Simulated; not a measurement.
# Timings for Pt3P: PBE, RPA@PBE and more

Pt3P has 4 atoms, and is taken here with a charge of −1 and with spin multiplicity 3, which need not be its ground state. A run at the RPA@PBE/def2-TZVPD level (172 basis functions) needed 8.0 s, on 4 threads of an AMD EPYC 7B13 (Zen 3), building on an earlier run. Every run below took under a minute.

Neighbour distances: Pt–Pt 2.70 Å, Pt–P 2.21 to 2.30 Å. Single points, run with an electronic-structure code. Settings: def2-TZVPD (172 functions); unrestricted; no search from other starts; core potential; started from an earlier run. Each one ran with 4 threads of an AMD EPYC 7B13 (Zen 3).

| Method | Energy (hartree) | Correlation energy (hartree) | Wall time | Notes |
| --- | --- | --- | --- | --- |
| PBE-D4 | −699.58095 | – | 4.2 s |  |
| r²SCAN-D4 | −699.70735 | – | 9.0 s |  |
| HSE06-D4 | −699.39803 | – | 7.5 s |  |
| PBE0-D4 | −699.40373 | – | 7.5 s |  |
| ωB97M-V | −699.21922 | – | 56 s |  |
| B2PLYP | −698.87473 | – | 12 s | 5 frozen orbitals |
| MP2 | −697.65278 | −1.59768 | 7.0 s | 5 frozen orbitals |
| RPA@PBE | −697.98838 | −2.04852 | 8.0 s | 5 frozen orbitals |

No ratio to PBE-D4 is drawn for the higher levels, because of a start from an earlier run. ⟨S²⟩ of the unrestricted determinant reaches 2.17, against 2.00 for a pure spin state.

The RPA@PBE run was launched with `dft run in.yaml --threads 4 --pin off --events-out ev --progress --plain --max-ram 3916MiB`.

Times are wall-clock times, each measured once on a host shared with other jobs, which makes it rough. The program was a development build of December 2026, and later builds may differ in speed. The results hold for the settings shown, and need not be converged.
